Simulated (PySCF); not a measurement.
# The cost of calculations on C4H6OS

C4H6OS (SMILES COCC=C=S) has 12 atoms, and is taken here as neutral and with spin multiplicity 1. An NMR calculation at the PBE0/pcSseg-1 level (139 basis functions) took 13 s in PySCF, on 1 thread of an Intel Xeon 6975P-C (Granite Rapids).

Neighbour distances: C–S 1.56 Å, C–O 1.40 to 1.41 Å, C–C 1.30 to 1.52 Å, C–H 1.08 to 1.10 Å. NMR calculations, run with PySCF 2.14.0 (with in-house routines). Settings: density fitting. Each run used 1 thread of an Intel Xeon 6975P-C (Granite Rapids).
- HCTH407 (def2-SVPD, 178 functions; continuum solvent, acetonitrile; also field gradients and a triplet excitation): 12 s; mean C shielding 86.8 ppm, mean H shielding 27.59 ppm, HOMO–LUMO gap 2.50 eV
- CAM-B3LYP (pcSseg-1, 139 functions; continuum solvent, cyclohexane): 12 s; mean C shielding 65.8 ppm, mean H shielding 27.74 ppm, HOMO–LUMO gap 6.78 eV
- PBE0 (pcSseg-1, 139 functions; also field gradients, a triplet excitation and fields on a grid): 13 s; mean C shielding 71.7 ppm, mean H shielding 27.75 ppm, HOMO–LUMO gap 4.37 eV

No ratio to HCTH407/def2-SVPD is drawn for CAM-B3LYP/pcSseg-1 or PBE0/pcSseg-1, since the runs differ in settings.

Each time is the wall time of a single run on a shared host, where other jobs can slow it. The results hold for the settings shown, and need not be converged.
